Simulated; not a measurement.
# Timings for C8H20BNO: PBE, RPA@PBE and more

C8H20BNO has 31 atoms, and is taken here as neutral and with spin multiplicity 1. A run at the RPA@PBE/def2-SVP level (254 basis functions) needed 16 s, on 4 threads of an Arm Neoverse V2, building on an earlier run. Every run below took under a minute.

Neighbour distances include: C–O 1.41 Å, B–O 1.47 Å, C–N 1.48 to 1.49 Å, B–N 1.76 Å. Single points, run with an electronic-structure code. Settings: no search from other starts. Each one ran with 4 threads of an Arm Neoverse V2.

| Method | Basis | Energy (hartree) | Correlation energy (hartree) | HOMO–LUMO gap (eV) | Wall time | Notes |
| --- | --- | --- | --- | --- | --- | --- |
| PBE-D4 | def2-SVP (254 functions) | −470.82286 | – | 5.17 | 5.5 s | started from an earlier run |
| r²SCAN-D4 | def2-TZVP (461 functions) | −471.67543 | – | 5.81 | 21 s | started from an earlier run |
| HF | 6-31G (139 functions) | −468.42477 | – | 15.15 | 1.9 s |  |
| B3LYP-D4 | 6-31G (139 functions) | −471.70584 | – | 7.38 | 4.6 s |  |
| PBE0-D4 | def2-SVP (254 functions) | −470.90108 | – | 7.54 | 9.0 s | started from an earlier run |
| MP2 | def2-SVP (254 functions) | −469.90468 | −1.61885 | – | 8.5 s | 11 frozen orbitals; started from an earlier run |
| RPA@PBE | def2-SVP (254 functions) | −470.85675 | −2.65754 | – | 16 s | 11 frozen orbitals; started from an earlier run |

At the same numerical settings on the same kind of machine, B3LYP-D4/6-31G took about 2.4 times as long as HF/6-31G. No ratio to HF/6-31G is drawn for PBE0-D4/def2-SVP, MP2/def2-SVP or RPA@PBE/def2-SVP, since the runs differ in settings.

The RPA@PBE/def2-SVP run was launched with `dft run in.yaml --threads 4 --pin off --events-out ev --progress --plain --max-ram 6963MiB`.

Times are wall-clock times, each measured once on a shared host, where other jobs can slow it. The times of the program are those of a development build of December 2026. Results belong to these settings; their convergence is not shown here.
